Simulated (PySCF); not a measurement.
C6H13FGe at 2 levels of theory: results, times and hardware

C6H13FGe (SMILES C[C]1(C)CC[CH](F)[GeH2]1) has 21 atoms, and is taken here as neutral and with spin multiplicity 1. An NMR calculation at the PBE0/pcSseg-1 level (225 basis functions) took 84 s in PySCF, on 1 thread of an Arm Neoverse N1. Every run below took under five minutes.

Neighbour distances include: Ge–C 1.99 to 2.00 Å, C–F 1.39 Å, C–C 1.52 to 1.54 Å, Ge–H 1.54 Å. NMR calculations, run with PySCF 2.14.0 (with in-house routines). Settings: pcSseg-1 (225 functions); density fitting. Each one ran with 1 thread of an Arm Neoverse N1.

Method  Mean C shielding (ppm)  Mean H shielding (ppm)  HOMO–LUMO gap (eV)  Wall time  Notes
B97-2   140.6                   29.26                   8.06                81 s
PBE0    141.0                   29.09                   8.31                84 s       continuum solvent, water

No cost ratio is given, since the runs differ in settings.

Each time is the wall time of a single run on a host shared with other jobs, which makes it rough. Results belong to these settings; their convergence is not shown here.
